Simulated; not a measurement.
# How long does PBE0-DH take for CH4BFTe?

CH4BFTe has 8 atoms, and is taken here with a charge of +1 and with spin multiplicity 2. A run at the PBE0-DH/def2-TZVPD level (209 basis functions) took 35 s, on 2 threads of an Arm Neoverse V2.

Neighbour distances include: C–Te 2.14 Å, B–Te 2.13 Å, B–F 1.32 Å, C–H 1.09 Å. Single points, run with an electronic-structure code. Settings: unrestricted; core potential. Each one ran with 2 threads of an Arm Neoverse V2.

| Method | Basis | Energy (hartree) | Wall time | Notes |
| --- | --- | --- | --- | --- |
| LDA | def2-mTZVP (105 functions) | −431.31983 | 0.85 s |  |
| PBE0-DH | def2-TZVPD (209 functions) | −432.81649 | 35 s | 7 frozen orbitals; also forces |

No cost ratio is given, since the runs differ in settings.

The PBE0-DH/def2-TZVPD run was launched with `dft run in.yaml --threads 2 --pin off --events-out ev --progress --plain --max-ram 4352MiB`.

Times are wall-clock times, each measured once on a host shared with other jobs, which makes it rough. The times of the program are those of a development build of December 2026. Unless noted, its times include a search for a lower state from other starts. The results hold for the settings shown, and need not be converged.
